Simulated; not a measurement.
# What PBE and HSE06 cost for Cu2GeS3

The system is a crystal of composition Cu2GeS3. A run at the HSE06 level (12 atoms, 4×4×2 k mesh) finished in 1.7 min, on one NVIDIA H100 GPU and 2 threads of an AMD EPYC 7R13 (Zen 3). Every run below took under five minutes.

Cell: 12 atoms, space group Cc, edges of 6.460, 6.460 and 6.443 Å, angles of 99.3°, 99.3° and 120.4°, 18.27 Å³ per atom. Single points with forces, stress and bands on a path, computed with an electronic-structure code. Settings: no spin polarisation. Each one ran with one NVIDIA H100 GPU and 2 threads of an AMD EPYC 7R13 (Zen 3).
- PBE (plane waves to 420 eV with PAW; 6×6×4 mesh): 22 s; gap 0.20 eV, pressure 2.7 GPa, largest force 0.270 eV/Å
- r²SCAN (plane waves to 500 eV with PAW; 6×6×4 mesh): 19 s; gap 0.43 eV, pressure 0.0 GPa, largest force 0.007 eV/Å
- HSE06 (plane waves to 420 eV with PAW; 4×4×2 mesh): 1.7 min; gap 1.21 eV, pressure 1.0 GPa, largest force 0.465 eV/Å
- PBE0 (plane waves to 420 eV with PAW; 4×4×2 mesh; also fields on a grid): 2.2 min; gap 1.88 eV, pressure 0.7 GPa, largest force 0.495 eV/Å

No ratio to PBE is drawn for r²SCAN, HSE06 or PBE0, since the runs differ in settings.

Starting cell: 12 atoms, space group Cc, edges of 6.523, 6.523 and 6.535 Å, angles of 99.4°, 99.4° and 120.3°, 18.89 Å³ per atom. Relaxation of cell and atoms, computed with an electronic-structure code. Settings: plane waves to 500 eV with PAW; a 4×4×4 k mesh; no spin polarisation. r²SCAN took 23 s on one NVIDIA H100 GPU and 2 threads of an AMD EPYC 7R13 (Zen 3). Result: relaxed volume 18.27 Å³/atom, gap 0.43 eV.

Each time is the wall time of a single run on a host shared with other jobs, which makes it rough. Other jobs may have used the GPU too. The program was a development build of December 2026, and later builds may differ in speed. Gaps are read on the k mesh, which can miss the band edges. The results hold for the settings shown, and need not be converged.
